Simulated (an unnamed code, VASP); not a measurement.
# CaTiBr6: PBEsol and r²SCAN

The system is a crystal of composition CaTiBr6. A relaxation of cell and atoms at the r²SCAN+rVV10 level (8 atoms, 6×6×4 k mesh) finished in 98 min in VASP, with 1 MPI rank on an AMD EPYC (Zen 5).

Starting cell: 8 atoms, space group P4/mmm, edges of 4.701, 4.701 and 8.353 Å, angles of 90°, 23.07 Å³ per atom. Relaxation of cell and atoms, computed with VASP 6.6.1. Settings: plane waves to 550 eV with PAW (Br, Ca_sv, Ti_sv); a 6×6×4 k mesh; no spin polarisation. r²SCAN+rVV10 took 98 min with 1 MPI rank on an AMD EPYC (Zen 5). Result: relaxed volume 24.06 Å³/atom, no gap.

The time of r²SCAN+rVV10 includes a first relaxation with PBE, which took 20 min.

Starting cell: 8 atoms, space group P1, edges of 4.720, 4.683 and 8.633 Å, angles of 89.8°, 89.1° and 90.3°, 23.85 Å³ per atom. Relaxation of cell and atoms, run with the unnamed code. Further output: fields on a grid. Settings: plane waves to 420 eV with PAW; a 4×4×2 k mesh; no spin polarisation; PBEsol. Result: relaxed volume 32.31 Å³/atom, gap 1.44 eV.

Each step of the r²SCAN+rVV10 run was launched with `mpirun -np 1 vasp_std > vasp.out`.

Times are wall-clock times, each measured once on a shared host, where other jobs can slow it. Gaps are read on the k mesh, which can miss the band edges. The results hold for the settings shown, and need not be converged.
